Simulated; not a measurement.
# Timings for SiNH6O: HF and r²SCAN

SiNH6O (SMILES [NH3+]O[SiH3]) has 9 atoms, and is taken here with a charge of +1 and with spin multiplicity 1. A run at the r²SCAN-D4/def2-SVP level (76 basis functions) took 1.9 s, on 1 thread of an Arm Neoverse V2. Every run below took under ten seconds.

Neighbour distances: Si–O 1.73 Å, N–O 1.39 Å, Si–H 1.44 to 1.46 Å, N–H 1.04 Å. Single points, computed with an electronic-structure code. Each one ran with 1 thread of an Arm Neoverse V2.
- r²SCAN-D4 (def2-SVP, 76 functions; no search from other starts): 1.9 s; energy −422.47149 hartree
- HF (STO-3G, 25 functions): 0.12 s; energy −416.46743 hartree

No cost ratio is given, since the runs differ in settings.

The r²SCAN-D4/def2-SVP run was launched with `dft run input.yaml --threads 1 --pin off --max-ram 2610MiB --events-out events.jsonl --progress --plain --runs-dir runs`.

Times are wall-clock times, each measured once on a shared host, where other jobs can slow it. The program was a development build of December 2026, and later builds may differ in speed. Unless noted, its times include a search for a lower state from other starts. The results hold for the settings shown, and need not be converged.
